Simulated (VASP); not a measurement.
# How long does r²SCAN take for PbF2?

The system is a crystal of composition PbF2. A run at the r²SCAN level (6 atoms, 9×9×6 k mesh) took 3.5 min in VASP, with 1 MPI rank on an Intel Xeon 6975P-C (Granite Rapids).

Cell: 6 atoms, space group P6_3/mmc, edges of 4.174, 4.174 and 5.557 Å, angles of 90°, 90° and 120°, 13.98 Å³ per atom. Single point with forces, stress and fields on a grid, run with VASP 6.6.1. Settings: plane waves to 600 eV with PAW (F, Pb_d); a 9×9×6 k mesh; no spin polarisation. PBE took 3.1 min with 1 MPI rank on an AMD EPYC (Zen 3). Result: gap 4.18 eV, pressure 8.7 GPa.

Another cell: 6 atoms, space group P6_3/mmc, edges of 4.139, 4.139 and 5.457 Å, angles of 90°, 90° and 120°, 13.49 Å³ per atom. Single point with forces and stress, run with VASP 6.6.1. Settings: plane waves to 520 eV with PAW (F, Pb_d); a 9×9×6 k mesh; no spin polarisation. r²SCAN took 3.5 min with 1 MPI rank on an Intel Xeon 6975P-C (Granite Rapids). Result: gap 4.68 eV, pressure 9.0 GPa.

The time of r²SCAN includes a first step with PBE, which took 52 s.

Each step of the r²SCAN run was launched with `mpirun -np 1 vasp_std > vasp.out`.

Times are wall-clock times, each measured once on a host shared with other jobs, which makes it rough. Gaps are read on the k mesh, which can miss the band edges. The results hold for the settings shown, and need not be converged.
